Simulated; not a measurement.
How long does MP2 take for As3P?

As3P has 4 atoms, and is taken here as neutral and with spin multiplicity 3, which need not be its ground state. A run at the MP2/def2-TZVP level (181 basis functions) took 8.5 s, on 4 threads of an Arm Neoverse V2, building on an earlier run. Every run below took under a minute.

Neighbour distances: As–As 2.45 Å, As–P 2.35 to 2.41 Å. Single points, computed with an electronic-structure code. Settings: def2-TZVP (181 functions); unrestricted; no search from other starts; started from an earlier run. Hardware for each run: 4 threads of an Arm Neoverse V2.

Method      Energy (hartree)  Correlation energy (hartree)  Wall time  Notes
PBE-D4      −7047.89260       –                             3.6 s
r²SCAN-D4   −7048.98511       –                             11 s
LC-ωPBE     −7047.97805       –                             6.5 s
PBE0-D4     −7048.09997       –                             8.5 s
r²SCANh-D4  −7048.96472       –                             15 s
MP2         −7044.27213       −0.88384                      8.5 s      32 frozen orbitals

No ratio to PBE-D4 is drawn for the higher levels, because of a start from an earlier run.

The MP2 run was launched with:
    dft run in.yaml --threads 4 --pin off --events-out ev --progress --plain --max-ram 4787MiB

Times are wall-clock times, each measured once on a host shared with other jobs, which makes it rough. The times of the program are those of a development build of December 2026. The results hold for the settings shown, and need not be converged.
